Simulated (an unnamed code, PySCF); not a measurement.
What PBE and CCSD(T) cost for C3H12AlN

C3H12AlN has 17 atoms, and is taken here as neutral and with spin multiplicity 1. A run at the CCSD(T)/def2-TZVPP level (334 basis functions) took 4.0 min in the unnamed code, on 8 threads of a virtual AMD Turin.

Neighbour distances: Al–N 2.09 Å, Al–C 1.98 Å, N–H 1.01 Å, C–H 1.10 Å. The geometry need not be a minimum. Single points, run with the unnamed code. Each run used 8 threads of a virtual AMD Turin.

Method     Basis                       Energy (hartree)  Correlation energy (hartree)  HOMO–LUMO gap (eV)  Wall time  Notes
BLYP-D4    def2-TZVPP (334 functions)  −418.77599        –                             –                   2.5 s
PBE-D4     def2-TZVPP (334 functions)  −418.47542        –                             –                   2.3 s
B97M-V     def2-TZVPP (334 functions)  −418.79472        –                             –                   6.0 s
r²SCAN-D4  def2-TZVPP (334 functions)  −418.72356        –                             –                   3.5 s
HF         STO-3G (41 functions)       −412.04592        –                             –                   0.40 s
B3LYP-D4   def2-TZVPP (334 functions)  −418.91333        –                             –                   3.3 s
PBE0-D4    def2-TZVPP (334 functions)  −418.53166        –                             6.69                3.8 s
ωB97M-V    def2-TZVPP (334 functions)  −418.72934        –                             –                   7.5 s
PBE-QIDH   def2-TZVPP (334 functions)  −418.41534        –                             –                   6.5 s      9 frozen orbitals
MP2        def2-QZVPP (658 functions)  −418.02264        −0.92241                      –                   31 s       9 frozen orbitals
RPA@PBE    def2-TZVPP (334 functions)  −418.52069        −1.48438                      –                   7.5 s      9 frozen orbitals
CCSD(T)    def2-TZVPP (334 functions)  −418.04656        −0.96221                      –                   4.0 min    9 frozen orbitals

With matching settings and hardware, PBE-QIDH/def2-TZVPP took about 2.8 times as long as PBE-D4/def2-TZVPP, RPA@PBE/def2-TZVPP about 3.3 times and CCSD(T)/def2-TZVPP about 100 times. No ratio to PBE-D4/def2-TZVPP is drawn for MP2/def2-QZVPP, since the runs differ in settings.

Another geometry was used too. Neighbour distances include: Al–N 1.92 Å, Al–C 1.96 to 2.18 Å, Al–H 1.80 Å, N–H 1.01 Å. The geometry comes from a search for a transition state. Single points, run with PySCF 2.14.0. Settings: density fitting. Hardware for each run: 8 threads of an Intel Xeon Platinum 8259CL (Cascade Lake).

Method     Basis                       Energy (hartree)  Correlation energy (hartree)  HOMO–LUMO gap (eV)  Dipole (D)  Notes
PBE-D4     def2-TZVPP (334 functions)  −418.43630        –                             5.42                1.87
r²SCAN-D4  def2-TZVPP (334 functions)  −418.68155        –                             6.35                1.91
PBE0-D4    def2-TZVPP (334 functions)  −418.48727        –                             7.43                1.89
PBE-QIDH   def2-TZVPP (334 functions)  −418.36696        –                             –                   –           9 frozen orbitals
MP2        def2-TZVPP (334 functions)  −417.90220        −0.88459                      –                   –           9 frozen orbitals
CCSD(T)    def2-SVP (134 functions)    −417.53942        −0.80727                      –                   –           9 frozen orbitals

The CCSD(T)/def2-TZVPP run was launched with:
    dft run in.yaml --threads 8 --pin off --events-out ev --progress --plain --max-ram 19148MiB

Each time is the wall time of a single run on a shared host, where other jobs can slow it. The times of the unnamed code are those of a development build of December 2026. Unless noted, its times include a search for a lower state from other starts. Results belong to these settings; their convergence is not shown here.
